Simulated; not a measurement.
# Timings for Al2SiNH7: HF and r²SCAN

Al2SiNH7 has 11 atoms, and is taken here as neutral and with spin multiplicity 1. A run at the r²SCAN-D4/def2-SVP level (103 basis functions) finished in 1.0 s, on 2 threads of an Intel Xeon 6975P-C (Granite Rapids).

Neighbour distances include: Al–Al 2.72 Å, Al–N 1.78 to 1.83 Å, Si–H 1.46 to 1.49 Å, Al–H 1.55 to 1.56 Å. No bond of normal length joins Al2NH3 and SiH4, which come within 2.22 Å. Single points, computed with an electronic-structure code. Each run used 2 threads of an Intel Xeon 6975P-C (Granite Rapids).

| Method | Basis | Energy (hartree) | HOMO–LUMO gap (eV) | Wall time | Notes |
| --- | --- | --- | --- | --- | --- |
| r²SCAN-D4 | def2-SVP (103 functions) | −832.89140 | 2.81 | 1.0 s | no search from other starts |
| HF | STO-3G (39 functions) | −821.39261 | – | 0.12 s |  |

No ratio is drawn from the two times, since the runs differ in settings.

The r²SCAN-D4/def2-SVP run was launched with `dft run input.yaml --threads 2 --pin off --max-ram 4350MiB --events-out events.jsonl --progress --plain --runs-dir runs`.

Each time is the wall time of a single run on a host shared with other jobs, which makes it rough. The program was a development build of December 2026, and later builds may differ in speed. Unless noted, its times include a search for a lower state from other starts. The results hold for the settings shown, and need not be converged.
